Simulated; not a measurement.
# Timings for C2H6O2S2: LDA and PBE0

C2H6O2S2 (SMILES CSC(O)(O)S) has 12 atoms, and is taken here as neutral and with spin multiplicity 1. A geometry optimisation at the PBE0/6-31G* level (110 basis functions) took 48 s, on 2 threads of an Arm Neoverse V1. Every run below took under five minutes.

Neighbour distances at the start include: C–S 1.82 to 1.84 Å, C–O 1.38 to 1.40 Å, S–H 1.36 Å, O–H 0.98 Å. Geometry optimisations, computed with an electronic-structure code.

| Method | Basis | Energy (hartree) | Dipole (D) | Wall time | Hardware | Notes |
| --- | --- | --- | --- | --- | --- | --- |
| LDA | STO-3G (44 functions) | −1010.11010 | 1.85 | 61 s | 1 thread, Arm Neoverse V1 | no search from other starts |
| PBE0 | 6-31G* (110 functions) | −1026.06713 | 1.25 | 48 s | 2 threads, Arm Neoverse V1 |  |

No ratio is drawn from the two times, since the runs differ in hardware and settings.

The PBE0/6-31G* run was launched with `dft run input.yaml --threads 2 --pin off --max-ram 3072MiB --backend cpu --events-out ev --progress --plain --runs-dir out`.

Each time is the wall time of a single run on a shared host, where other jobs can slow it. The program was a development build of December 2026, and later builds may differ in speed. Unless noted, its times include a search for a lower state from other starts. The results hold for the settings shown, and need not be converged.
